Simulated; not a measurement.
# The cost of calculations on AlSiNH6O

AlSiNH6O has 10 atoms, and is taken here with a charge of +1 and with spin multiplicity 2. A run at the CCSD(T)/def2-SVP level (94 basis functions) took 89 s, on 1 thread of an Intel Xeon Platinum 8488C (Sapphire Rapids). Every run below took under five minutes.

Neighbour distances include: Al–Si 2.47 Å, Si–O 1.67 Å, Al–N 1.77 Å, Si–H 1.49 to 1.50 Å. Single points, computed with an electronic-structure code. Settings: def2-SVP (94 functions); unrestricted. Each one ran with 1 thread of an Intel Xeon Platinum 8488C (Sapphire Rapids).

| Method | Energy (hartree) | Correlation energy (hartree) | Wall time | Notes |
| --- | --- | --- | --- | --- |
| BLYP | −664.93199 | – | 14 s |  |
| PBE | −664.52899 | – | 16 s |  |
| r²SCAN | −664.84368 | – | 31 s |  |
| HF | −663.13584 | – | 9.6 s |  |
| B3LYP | −665.00687 | – | 26 s |  |
| PBE0 | −664.57645 | – | 23 s |  |
| ωB97M-V | −664.85795 | – | 2.4 min |  |
| B2PLYP | −664.58485 | – | 25 s | 12 frozen orbitals |
| MP2 | −663.60876 | −0.47293 | 8.1 s | 12 frozen orbitals |
| CCSD(T) | −663.67266 | −0.53682 | 89 s | 12 frozen orbitals |

No ratio to PBE is drawn for the higher levels, because of different settings or searches for a lower state. MP2 gives 88 % of the correlation energy of CCSD(T).

The CCSD(T) run was launched with `dft run input.yaml --threads 1 --pin off --max-ram 2610MiB --events-out events.jsonl --progress --plain --runs-dir runs`.

Each time is the wall time of a single run on a shared host, where other jobs can slow it. The program was a development build of December 2026, and later builds may differ in speed. Unless noted, its times include a search for a lower state from other starts. The results hold for the settings shown, and need not be converged.
